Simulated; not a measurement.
PNH4O2 at 3 levels of theory: results, times and hardware

PNH4O2 (SMILES N=[PH](O)O) has 8 atoms, and is taken here as neutral and with spin multiplicity 1. A run at the CCSD(T)/def2-TZVP level (154 basis functions) finished in 31 s, on 2 threads of an Arm Neoverse V1. Every run below took under a minute.

Neighbour distances include: P–O 1.59 to 1.61 Å, P–N 1.55 Å, P–H 1.40 Å, O–H 0.96 Å. Single points, run with an electronic-structure code. Each one ran with 2 threads of an Arm Neoverse V1.

Method     Basis                    Energy (hartree)  Wall time  Notes
r²SCAN-D4  def2-SVP (80 functions)  −548.57629        1.4 s      no search from other starts
HF         STO-3G (28 functions)    −540.49727        0.10 s

No cost ratio is given, since the runs differ in settings.

Another geometry was used too. Neighbour distances include: P–O 1.61 to 1.63 Å, P–N 1.54 Å, P–H 1.42 Å, O–H 0.97 Å. Single point, run with an electronic-structure code. Settings: def2-TZVP (154 functions). CCSD(T) (8 frozen orbitals) took 31 s on 2 threads of an Arm Neoverse V1. Result: energy −548.27932 hartree, correlation energy −0.88589 hartree.

The CCSD(T)/def2-TZVP run was launched with:
    dft run input.yaml --threads 2 --pin off --max-ram 4350MiB --events-out events.jsonl --progress --plain --runs-dir runs

Each time is the wall time of a single run on a shared host, where other jobs can slow it. The program was a development build of December 2026, and later builds may differ in speed. Unless noted, its times include a search for a lower state from other starts. Results belong to these settings; their convergence is not shown here.
